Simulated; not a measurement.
Timings for MgSnN2: PBE and HSE06

The system is a crystal of composition MgSnN2. A run at the HSE06 level (4 atoms, 4×4×4 k mesh) took 11 s, on 4 threads of an Arm Neoverse V2. Every run below took under a minute.

Cell: 4 atoms, space group R3m, edges of 5.933 Å, angles of 33.4°, 14.06 Å³ per atom. Single points with forces and stress, computed with an electronic-structure code. Settings: plane waves to 420 eV with PAW; no spin polarisation. Each run used 4 threads of an Arm Neoverse V2.

Method  k mesh  Gap (eV)  Pressure (GPa)  Largest force (eV/Å)  Wall time  Notes
PBE     6×6×6   none      3.9             0.249                 1.4 s      also fields on a grid
HSE06   4×4×4   0.75      −1.3            0.202                 11 s

No cost ratio is given, since the runs differ in settings.

The HSE06 run was launched with:
    dft run input.yaml --threads 4 --pin off --max-ram 3686MiB --backend cpu --events-out ev --progress --plain --runs-dir out

Times are wall-clock times, each measured once on a host shared with other jobs, which makes it rough. The program was a development build of December 2026, and later builds may differ in speed. Gaps are read on the k mesh, which can miss the band edges. The results hold for the settings shown, and need not be converged.
